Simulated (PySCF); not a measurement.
# How long does PBE0 take for C6H14OSi?

C6H14OSi (SMILES C=C(C)O[Si](C)(C)C) has 22 atoms, and is taken here as neutral and with spin multiplicity 1. A TDDFT calculation at the PBE0/def2-SVPD level (279 basis functions) finished in 2.0 min in PySCF, on 1 thread of an Arm Neoverse N1. Every run below took under five minutes.

Neighbour distances include: Si–O 1.69 Å, Si–C 1.87 to 1.88 Å, C–O 1.35 Å, C–C 1.34 to 1.50 Å. TDDFT calculation with polarisability, run with PySCF 2.14.0 (with in-house routines). Settings: def2-SVPD (279 functions); density fitting. PBE0 (6 singlets) took 2.0 min on 1 thread of an Arm Neoverse N1. Result: lowest singlet excitation 5.89 eV, HOMO–LUMO gap 6.82 eV.

The geometry is the same as above. Single point, computed with PySCF 2.14.0 (with in-house routines). Settings: def2-TZVP (338 functions); density fitting; continuum solvent, water. ωB97X-D3(BJ) took 85 s on 1 thread of an Arm Neoverse N1. Result: energy −602.16542 hartree, HOMO–LUMO gap 11.75 eV, dipole 2.50 D.

Times are wall-clock times, each measured once on a shared host, where other jobs can slow it. The results hold for the settings shown, and need not be converged.
